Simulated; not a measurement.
How long does r²SCAN take for InBiSe2?

The system is a crystal of composition InBiSe2. A run at the r²SCAN level (8 atoms, 12×12×2 k mesh) took 73 s, on 1 thread of an Arm Neoverse V2. Every run below took under five minutes.

Cell: 8 atoms, space group P6_3/mmc, edges of 4.269, 4.269 and 15.077 Å, angles of 90°, 90° and 120°, 29.74 Å³ per atom. Single points with forces and stress, run with an electronic-structure code. Settings: no spin polarisation. Each run used 1 thread of an Arm Neoverse V2.

Method  Basis        k mesh   Gap (eV)  Pressure (GPa)  Largest force (eV/Å)  Wall time
PBE     PAW, 420 eV  6×6×2    none      −0.1            0.019                 11 s
r²SCAN  PAW, 500 eV  12×12×2  none      −1.0            0.088                 73 s

No ratio is drawn from the two times, since the runs differ in settings.

The r²SCAN run was launched with:
    dft run input.yaml --threads 1 --pin off --max-ram 2560MiB --backend cpu --events-out ev --progress --plain --runs-dir out

Each time is the wall time of a single run on a shared host, where other jobs can slow it. The program was a development build of December 2026, and later builds may differ in speed. Results belong to these settings; their convergence is not shown here.
